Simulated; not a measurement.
# Timings for Li32PCl31: PBEsol and HSE06

The system is a supercell of composition Li32PCl31 with a charge of −2 per cell. A run at the HSE06 level (64 atoms, 1×1×1 shifted k mesh) needed 2.7 min, on 7 threads of an Arm Neoverse V2. Every run below took under five minutes.

Cell: 64 atoms, edges of 10.133 Å, angles of 90°, 16.26 Å³ per atom. Single point with forces, populations and analysis of states, run with an electronic-structure code. Settings: plane waves to 420 eV with PAW; a 1×1×1 shifted k mesh; no spin polarisation; symmetry off. HSE06 took 2.7 min on 7 threads of an Arm Neoverse V2. Result: gap 4.33 eV, largest force 0.051 eV/Å.

Starting cell: 64 atoms, edges of 10.133 Å, angles of 90°, 16.26 Å³ per atom. Its atoms' positions may differ from those above. Relaxation of the atoms, computed with an electronic-structure code. Further output: populations. Settings: plane waves to 420 eV with PAW; a 1×1×1 shifted k mesh; no spin polarisation; symmetry off. PBEsol took 30 s on 7 threads of an Arm Neoverse V2. Result: gap 3.18 eV.

The HSE06 run was launched with `dft run in.yaml --threads 7 --pin off --max-ram 13300MiB --runs-dir r --events-out ev --progress --plain`.

Each time is the wall time of a single run on a shared host, where other jobs can slow it. The program was a development build of December 2026, and later builds may differ in speed. Gaps lie between the cell's highest filled and lowest empty level on the k mesh. Results belong to these settings; their convergence is not shown here.
